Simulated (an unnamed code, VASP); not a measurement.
# NbN at 2 levels of theory: results, times and hardware

The system is a crystal of composition NbN. A relaxation of cell and atoms at the r²SCAN level (6 atoms, 6×6×8 k mesh) took 46 s in the unnamed code, on 1 thread of an Intel Xeon Platinum 8259CL (Cascade Lake).

Starting cell: 6 atoms, space group P6/mmm, edges of 5.153, 5.153 and 2.857 Å, angles of 90°, 90° and 120°, 10.95 Å³ per atom. Relaxation of cell and atoms, computed with the unnamed code. Settings: plane waves to 500 eV with PAW; a 6×6×8 k mesh; no spin polarisation. r²SCAN took 46 s on 1 thread of an Intel Xeon Platinum 8259CL (Cascade Lake). Result: relaxed volume 11.60 Å³/atom, no gap.

Starting cell: 6 atoms, space group P6/mmm, edges of 5.119, 5.119 and 2.856 Å, angles of 90°, 90° and 120°, 10.80 Å³ per atom. Relaxation of cell and atoms, computed with VASP 6.6.1. Settings: plane waves to 600 eV with PAW (N, Nb_sv); a 6×6×8 k mesh; no spin polarisation; PBEsol. Result: relaxed volume 11.35 Å³/atom, no gap.

The r²SCAN run was launched with `dft run input.yaml --threads 1 --pin off --max-ram 2560MiB --backend cpu --events-out ev --progress --plain --runs-dir out`.

Each time is the wall time of a single run on a shared host, where other jobs can slow it. The times of the unnamed code are those of a development build of December 2026. The results hold for the settings shown, and need not be converged.
